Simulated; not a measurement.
# GaN2H7O: results and run times by method

GaN2H7O has 11 atoms, and is taken here as neutral and with spin multiplicity 1. A geometry optimisation at the PBE0-D4/def2-SVP level (109 basis functions) needed 44 s, on 2 threads of an Arm Neoverse V1. Every run below took under a minute.

Neighbour distances at the start: Ga–N 1.81 to 1.84 Å, Ga–H 1.57 Å, O–H 0.97 to 0.99 Å, N–H 1.01 Å. No bond of normal length joins GaN2H5 and H2O, which come within 1.87 Å. Geometry optimisation, run with an electronic-structure code. Settings: def2-SVP (109 functions). PBE0-D4 took 44 s on 2 threads of an Arm Neoverse V1. Result: energy −2112.99168 hartree, dipole 1.77 D.

Neighbour distances at the start: Ga–N 1.82 to 1.86 Å, Ga–H 1.57 Å, O–H 0.99 Å, N–H 1.02 to 1.03 Å. No bond of normal length joins GaN2H5 and H2O, which come within 1.87 Å. Geometry optimisation, computed with an electronic-structure code. Settings: def2-SVP (109 functions). PBE-D4 took 50 s on 2 threads of an Arm Neoverse N1. Result: energy −2112.94071 hartree, dipole 1.66 D.

The PBE0-D4 run was launched with `dft run input.yaml --threads 2 --pin off --max-ram 3072MiB --backend cpu --events-out ev --progress --plain --runs-dir out`.

Times are wall-clock times, each measured once on a host shared with other jobs, which makes it rough. The times of the program are those of a development build of December 2026. Unless noted, its times include a search for a lower state from other starts. Results belong to these settings; their convergence is not shown here.
